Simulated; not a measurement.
# Si2NH4F3: results and run times by method

Si2NH4F3 (SMILES F[SiH2]F.[H]N=[SiH]F) has 10 atoms, and is taken here as neutral and with spin multiplicity 1. A run at the r²SCAN-D4/def2-SVP level (112 basis functions) took 1.1 s, on 2 threads of an Intel Xeon 6975P-C (Granite Rapids).

Neighbour distances: Si–F 1.60 to 1.61 Å, Si–N 1.60 Å, Si–H 1.43 to 1.45 Å, N–H 1.01 Å. No bond of normal length joins SiH2F2 and SiNH2F, which come within 2.98 Å. Single points, computed with an electronic-structure code. Each one ran with 2 threads of an Intel Xeon 6975P-C (Granite Rapids).

| Method | Basis | Energy (hartree) | HOMO–LUMO gap (eV) | Wall time | Notes |
| --- | --- | --- | --- | --- | --- |
| r²SCAN-D4 | def2-SVP (112 functions) | −935.12540 | 5.26 | 1.1 s | no search from other starts |
| HF | STO-3G (42 functions) | −921.32235 | – | 0.14 s |  |

No cost ratio is given, since the runs differ in settings.

The r²SCAN-D4/def2-SVP run was launched with `dft run input.yaml --threads 2 --pin off --max-ram 4350MiB --events-out events.jsonl --progress --plain --runs-dir runs`.

Times are wall-clock times, each measured once on a shared host, where other jobs can slow it. The times of the program are those of a development build of December 2026. Unless noted, its times include a search for a lower state from other starts. The results hold for the settings shown, and need not be converged.
